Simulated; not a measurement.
# What PBE and CCSD(T) cost for CH5BF2O

CH5BF2O has 10 atoms, and is taken here as neutral and with spin multiplicity 1. A run at the CCSD(T)/def2-TZVPP level (225 basis functions) finished in 2.4 min, on 4 threads of an Intel Xeon at 2.5 GHz. Every run below took under five minutes.

Neighbour distances include: B–F 1.32 to 1.33 Å, C–O 1.42 Å, B–O 1.34 Å, C–H 1.09 Å. No bond of normal length joins CH3BF2O and H2, which come within 2.97 Å. The geometry need not be a minimum. Single points, computed with an electronic-structure code. Each run used 4 threads of an Intel Xeon at 2.5 GHz.

| Method | Basis | Energy (hartree) | Correlation energy (hartree) | HOMO–LUMO gap (eV) | Wall time | Notes |
| --- | --- | --- | --- | --- | --- | --- |
| BLYP-D4 | def2-TZVPP (225 functions) | −341.10934 | – | – | 2.9 s |  |
| PBE-D4 | def2-TZVPP (225 functions) | −340.79192 | – | – | 2.5 s |  |
| B97M-V | def2-TZVPP (225 functions) | −341.07789 | – | – | 8.0 s |  |
| r²SCAN-D4 | def2-TZVPP (225 functions) | −341.00183 | – | – | 4.1 s |  |
| HF | STO-3G (30 functions) | −334.73152 | – | – | 0.31 s |  |
| B3LYP-D4 | def2-TZVPP (225 functions) | −341.18368 | – | – | 3.4 s |  |
| PBE0-D4 | def2-TZVPP (225 functions) | −340.80580 | – | 10.35 | 4.0 s |  |
| ωB97M-V | def2-TZVPP (225 functions) | −341.05158 | – | – | 8.6 s |  |
| B2PLYP | def2-TZVPP (225 functions) | −340.94782 | – | – | 7.0 s | 5 frozen orbitals |
| MP2 | def2-QZVPP (435 functions) | −340.63036 | −1.11356 | – | 32 s | 5 frozen orbitals |
| RPA@PBE | def2-TZVPP (225 functions) | −341.04870 | −1.60646 | – | 7.0 s | 5 frozen orbitals |
| CCSD(T) | def2-TZVPP (225 functions) | −340.58491 | −1.08433 | – | 2.4 min | 5 frozen orbitals |

At the same numerical settings on the same kind of machine, B2PLYP/def2-TZVPP took about 2.8 times as long as PBE-D4/def2-TZVPP, RPA@PBE/def2-TZVPP about 2.8 times and CCSD(T)/def2-TZVPP about 57 times. No ratio to PBE-D4/def2-TZVPP is drawn for MP2/def2-QZVPP, since the runs differ in settings.

The CCSD(T)/def2-TZVPP run was launched with `dft run in.yaml --threads 4 --pin off --events-out ev --progress --plain --max-ram 9574MiB`.

Times are wall-clock times, each measured once on a shared host, where other jobs can slow it. The program was a development build of December 2026, and later builds may differ in speed. Unless noted, its times include a search for a lower state from other starts. Results belong to these settings; their convergence is not shown here.
